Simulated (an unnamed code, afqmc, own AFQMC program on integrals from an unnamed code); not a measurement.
# Timings for BeNH2: PBE, CCSD(T) and more

BeNH2 has 4 atoms, and is taken here as neutral and with spin multiplicity 4, which need not be its ground state. A run at the CCSD(T)/def2-QZVPP level (153 basis functions) needed 9.0 s in the unnamed code, on 4 threads of an Arm Neoverse V2.

Neighbour distances: Be–N 1.67 Å, N–H 1.02 Å, Be–H 1.46 Å. The geometry need not be a minimum. Single points, computed with the unnamed code. Settings: unrestricted.

| Method | Basis | Energy (hartree) | Correlation energy (hartree) | Wall time | Hardware | Notes |
| --- | --- | --- | --- | --- | --- | --- |
| BLYP | def2-QZVPP (153 functions) | −70.51834 | – | 3.2 s | 1 thread, Arm Neoverse V2 |  |
| PBE | def2-QZVPP (153 functions) | −70.43601 | – | 2.4 s | 1 thread, Arm Neoverse V2 |  |
| B97M-V | def2-QZVPP (153 functions) | −70.54503 | – | 9.0 s | 1 thread, Arm Neoverse V2 |  |
| r²SCAN | def2-QZVPP (153 functions) | −70.50125 | – | 5.5 s | 1 thread, Arm Neoverse V2 |  |
| HF | def2-QZVPP (153 functions) | −70.13782 | – | 1.8 s | 1 thread, Arm Neoverse V2 |  |
| B3LYP | def2-QZVPP (153 functions) | −70.54806 | – | 2.8 s | 1 thread, Arm Neoverse V2 |  |
| PBE0 | def2-QZVPP (153 functions) | −70.44342 | – | 2.6 s | 1 thread, Arm Neoverse V2 |  |
| ωB97M-V | def2-QZVPP (153 functions) | −70.48944 | – | 9.5 s | 1 thread, Arm Neoverse V2 |  |
| B2PLYP | def2-QZVPP (153 functions) | −70.47180 | – | 5.5 s | 1 thread, Arm Neoverse V2 | 2 frozen orbitals |
| CCSD(T) | def2-QZVPP (153 functions) | −70.37531 | −0.23749 | 9.0 s | 4 threads, Arm Neoverse V2 | 2 frozen orbitals |
| CCSDT(Q) | cc-pVDZ (38 functions) | −70.29875 | −0.18464 | 12 s | 1 thread, AMD EPYC 7R32 (Zen 2) | 2 frozen orbitals |

No ratio to PBE/def2-QZVPP is drawn for the higher levels, because of different hardware or settings or searches for a lower state.

The geometry is the same as above. Single point, computed with afqmc (an in-house AFQMC program). Settings: cc-pVDZ (38 functions); unrestricted; 9 correlated electrons; integrals made beforehand. AFQMC/CISD (phaseless, with the CISD trial state; statistical error 0.32 millihartree) result: energy −70.29864 hartree.

The CCSD(T)/def2-QZVPP run was launched with `dft run in.yaml --threads 4 --pin off --events-out ev --progress --plain --max-ram 9574MiB`.

Times are wall-clock times, each measured once on a host shared with other jobs, which makes it rough. The times of the unnamed code are those of a development build of December 2026. Unless noted, its times include a search for a lower state from other starts. Results belong to these settings; their convergence is not shown here.
